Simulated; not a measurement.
# YCo at 2 levels of theory: results, times and hardware

The system is a crystal of composition YCo. A relaxation of cell and atoms at the r²SCAN level (2 atoms, 16×16×16 k mesh) needed 4.4 min, on 1 thread of an Arm Neoverse V2. Every run below took under five minutes.

Starting cell: 2 atoms, space group Fm-3m, edges of 4.027 Å, angles of 60°, 23.08 Å³ per atom. Relaxations of cell and atoms, run with an electronic-structure code. Further output: populations. Settings: spin-polarised.
- PBE (plane waves to 420 eV with PAW; 6×6×6 mesh): 5.3 s on 1 thread of an AMD EPYC 9B45 (Zen 5); relaxed volume 20.53 Å³/atom, gap 0.19 eV, net moment 0.00 μB
- r²SCAN (plane waves to 500 eV with PAW; 16×16×16 mesh): 4.4 min on 1 thread of an Arm Neoverse V2; relaxed volume 21.93 Å³/atom, no gap, net moment 0.83 μB

No cost ratio is given, since the runs differ in hardware and settings.

The r²SCAN run was launched with `dft run input.yaml --threads 1 --pin off --max-ram 3072MiB --backend cpu --events-out ev --progress --plain --runs-dir out`.

Each time is the wall time of a single run on a shared host, where other jobs can slow it. The program was a development build of December 2026, and later builds may differ in speed. With spin, its times can include a search for a lower state. Gaps are read on the k mesh, which can miss the band edges. Some runs may not have reached the lowest state. Results belong to these settings; their convergence is not shown here.
